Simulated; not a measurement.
# GaSi2H4ClF: results and run times by method

GaSi2H4ClF (SMILES [F][Ga]([SiH2+])[SiH2]Cl) has 9 atoms, and is taken here with a charge of +1 and with spin multiplicity 1. A run at the r²SCAN-D4/def2-SVP level (120 basis functions) finished in 1.7 s, on 2 threads of an Intel Xeon Platinum 8375C (Ice Lake). Every run below took under ten seconds.

Neighbour distances: Ga–Si 2.51 to 2.60 Å, Ga–F 1.82 Å, Si–Cl 1.99 Å, Si–H 1.47 to 1.49 Å. Single points, computed with an electronic-structure code. Hardware for each run: 2 threads of an Intel Xeon Platinum 8375C (Ice Lake).

| Method | Basis | Energy (hartree) | HOMO–LUMO gap (eV) | Wall time | Notes |
| --- | --- | --- | --- | --- | --- |
| r²SCAN-D4 | def2-SVP (120 functions) | −3065.26654 | 2.61 | 1.7 s | no search from other starts |
| HF | STO-3G (54 functions) | −3026.84829 | – | 0.58 s |  |

No ratio is drawn from the two times, since the runs differ in settings.

The r²SCAN-D4/def2-SVP run was launched with `dft run input.yaml --threads 2 --pin off --max-ram 4350MiB --events-out events.jsonl --progress --plain --runs-dir runs`.

Times are wall-clock times, each measured once on a shared host, where other jobs can slow it. The program was a development build of December 2026, and later builds may differ in speed. Unless noted, its times include a search for a lower state from other starts. The results hold for the settings shown, and need not be converged.
